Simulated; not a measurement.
C4H8Si: results and run times by method

C4H8Si (SMILES CC=C=C[SiH3]) has 13 atoms, and is taken here as neutral and with spin multiplicity 1. A run at the CCSD(T)/def2-TZVPP level (278 basis functions) took 74 s, on 4 threads of an Intel Xeon Platinum 8581C (Emerald Rapids). Every run below took under five minutes.

Neighbour distances: Si–C 1.86 Å, C–C 1.30 to 1.50 Å, Si–H 1.48 to 1.49 Å, C–H 1.09 Å. Single points, computed with an electronic-structure code. Each one ran with 4 threads of an Intel Xeon Platinum 8581C (Emerald Rapids).

Method      Basis                       Energy (hartree)  Correlation energy (hartree)  HOMO–LUMO gap (eV)  Dipole (D)  Wall time  Notes
LDA         def2-TZVPP (278 functions)  −444.08115        –                             4.79                –           0.85 s
revPBE-D4   def2-TZVPP (278 functions)  −446.66164        –                             4.87                –           1.2 s
B97M-V      def2-TZVPP (278 functions)  −446.67100        –                             5.33                –           3.7 s
r²SCAN-D4   def2-TZVPP (278 functions)  −446.61337        –                             5.26                1.05        2.3 s      also forces
HSE06-D4    def2-TZVPP (278 functions)  −446.40717        –                             6.17                –           1.9 s
PBE0-D4     def2-TZVPP (278 functions)  −446.42402        –                             6.95                –           1.6 s
r²SCANh-D4  def2-TZVPP (278 functions)  −446.60492        –                             6.04                –           2.4 s
B2PLYP      def2-TZVPP (278 functions)  −446.46797        –                             –                   –           3.1 s      9 frozen orbitals
MP2         def2-QZVPP (538 functions)  −445.91234        −0.82184                      –                   –           16 s       9 frozen orbitals
RPA@PBE     def2-TZVPP (278 functions)  −446.34817        −1.32886                      –                   –           2.9 s      9 frozen orbitals
CCSD(T)     def2-TZVPP (278 functions)  −445.93695        −0.86236                      –                   –           74 s       9 frozen orbitals

On like hardware and at like settings, B2PLYP/def2-TZVPP took about 2.6 times as long as revPBE-D4/def2-TZVPP, RPA@PBE/def2-TZVPP about 2.4 times and CCSD(T)/def2-TZVPP about 61 times. No ratio to revPBE-D4/def2-TZVPP is drawn for r²SCAN-D4/def2-TZVPP or MP2/def2-QZVPP, since the runs differ in settings.

The CCSD(T)/def2-TZVPP run was launched with:
    dft run in.yaml --threads 4 --pin off --events-out ev --progress --plain --max-ram 10444MiB

Times are wall-clock times, each measured once on a shared host, where other jobs can slow it. The program was a development build of December 2026, and later builds may differ in speed. Unless noted, its times include a search for a lower state from other starts. The results hold for the settings shown, and need not be converged.
